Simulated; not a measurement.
# The cost of calculations on Ba2ScCuO4

The system is a crystal of composition Ba2ScCuO4. A run at the HSE06 level (8 atoms, 4×4×2 k mesh) finished in 73 s, on 4 threads of an Arm Neoverse V1. Every run below took under five minutes.

Cell: 8 atoms, space group P4/mmm, edges of 4.132, 4.132 and 7.958 Å, angles of 90°, 16.98 Å³ per atom. Single points with forces, stress and bands on a path, computed with an electronic-structure code. Settings: no spin polarisation. Each one ran with 4 threads of an Arm Neoverse V1.
- PBE (plane waves to 420 eV with PAW; 6×6×4 mesh): 8.7 s; gap 2.05 eV, pressure 2.1 GPa, largest force 0.217 eV/Å
- r²SCAN (plane waves to 500 eV with PAW; 6×6×4 mesh; also fields on a grid): 11 s; gap 2.37 eV, pressure 0.0 GPa, largest force 0.000 eV/Å
- HSE06 (plane waves to 420 eV with PAW; 4×4×2 mesh): 73 s; gap 3.45 eV, pressure −0.2 GPa, largest force 0.206 eV/Å
- PBE0 (plane waves to 420 eV with PAW; 4×4×2 mesh; also fields on a grid): 79 s; gap 4.18 eV, pressure −0.3 GPa, largest force 0.199 eV/Å

No ratio to PBE is drawn for r²SCAN, HSE06 or PBE0, since the runs differ in settings.

Starting cell: 8 atoms, space group P4/mmm, edges of 4.157, 4.157 and 8.031 Å, angles of 90°, 17.35 Å³ per atom. Relaxation of cell and atoms, computed with an electronic-structure code. Settings: plane waves to 500 eV with PAW; a 6×6×4 k mesh; no spin polarisation. r²SCAN took 50 s on 4 threads of an Arm Neoverse V1. Result: relaxed volume 16.98 Å³/atom, gap 2.37 eV.

The HSE06 run was launched with `dft run input.yaml --threads 4 --pin off --max-ram 5529MiB --backend cpu --events-out ev --progress --plain --runs-dir out`.

Each time is the wall time of a single run on a shared host, where other jobs can slow it. The times of the program are those of a development build of December 2026. Gaps are read on the k mesh, which can miss the band edges. The results hold for the settings shown, and need not be converged.
